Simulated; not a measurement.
# CH6AlNOSi: results and run times by method

CH6AlNOSi (SMILES [AlH2][O]C=N[SiH3]) has 11 atoms, and is taken here as neutral and with spin multiplicity 1. A run at the CCSD(T)/def2-TZVPP level (261 basis functions) finished in 3.8 min, on 4 threads of an Arm Neoverse N1. Every run below took under five minutes.

Neighbour distances include: Al–O 1.72 Å, Si–N 1.74 Å, C–O 1.34 Å, C–N 1.25 Å. Single points, computed with an electronic-structure code. Each one ran with 4 threads of an Arm Neoverse N1.

| Method | Basis | Energy (hartree) | Correlation energy (hartree) | HOMO–LUMO gap (eV) | Dipole (D) | Wall time | Notes |
| --- | --- | --- | --- | --- | --- | --- | --- |
| PBE-D4 | def2-TZVPP (261 functions) | −703.25008 | – | 3.59 | 2.93 | 4.9 s | also forces |
| r²SCAN-D4 | def2-TZVPP (261 functions) | −703.59105 | – | 4.22 | 3.02 | 8.5 s | also forces |
| PBE0-D4 | def2-TZVPP (261 functions) | −703.30639 | – | 5.76 | – | 5.5 s |  |
| ωB97M-V | def2-TZVPP (261 functions) | −703.63280 | – | 9.69 | 3.13 | 20 s | also forces |
| ωB97X-V | def2-TZVPP (261 functions) | −703.59503 | – | 10.06 | – | 14 s |  |
| B2PLYP | def2-TZVPP (261 functions) | −703.37378 | – | – | – | 10 s | 13 frozen orbitals |
| MP2 | def2-QZVPP (491 functions) | −702.53862 | −0.85170 | – | – | 37 s | 13 frozen orbitals |
| CCSD(T) | def2-TZVPP (261 functions) | −702.53082 | −0.86846 | – | – | 3.8 min | 13 frozen orbitals |

At the same numerical settings on the same kind of machine, r²SCAN-D4/def2-TZVPP took about 1.7 times as long as PBE-D4/def2-TZVPP, and ωB97M-V/def2-TZVPP about 4.1 times. No ratio to PBE-D4/def2-TZVPP is drawn for the other higher levels, since the runs differ in settings.

The CCSD(T)/def2-TZVPP run was launched with `dft run in.yaml --threads 4 --pin off --events-out ev --progress --plain --max-ram 10444MiB`.

Times are wall-clock times, each measured once on a host shared with other jobs, which makes it rough. The times of the program are those of a development build of December 2026. Unless noted, its times include a search for a lower state from other starts. Results belong to these settings; their convergence is not shown here.
